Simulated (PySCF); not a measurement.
# Timings for C4H6BS: ωB97X and PBE0

C4H6BS (SMILES [BH3-]c1ccsc1) has 12 atoms, and is taken here with a charge of −1 and with spin multiplicity 1. An NMR calculation at the PBE0/pcSseg-1 level (139 basis functions) took 9.4 s in PySCF, on 1 thread of an Intel Xeon 6975P-C (Granite Rapids). Every run below took under ten seconds.

Neighbour distances include: C–S 1.73 to 1.74 Å, C–C 1.37 to 1.44 Å, B–C 1.62 Å, C–H 1.09 Å. NMR calculation, run with PySCF 2.14.0 (with in-house routines). Settings: pcSseg-1 (139 functions); density fitting. PBE0 took 9.4 s on 1 thread of an Intel Xeon 6975P-C (Granite Rapids). Result: mean C shielding 43.2 ppm, mean H shielding 27.23 ppm, HOMO–LUMO gap 5.71 eV.

The geometry is the same as above. Single point, run with PySCF 2.14.0 (with in-house routines). Settings: ma-def2-SVP (142 functions); density fitting. ωB97X-D3(BJ) took 6.2 s on 1 thread of an Intel Xeon 6975P-C (Granite Rapids). Result: energy −578.96206 hartree, HOMO–LUMO gap 8.68 eV.

Times are wall-clock times, each measured once on a shared host, where other jobs can slow it. Results belong to these settings; their convergence is not shown here.
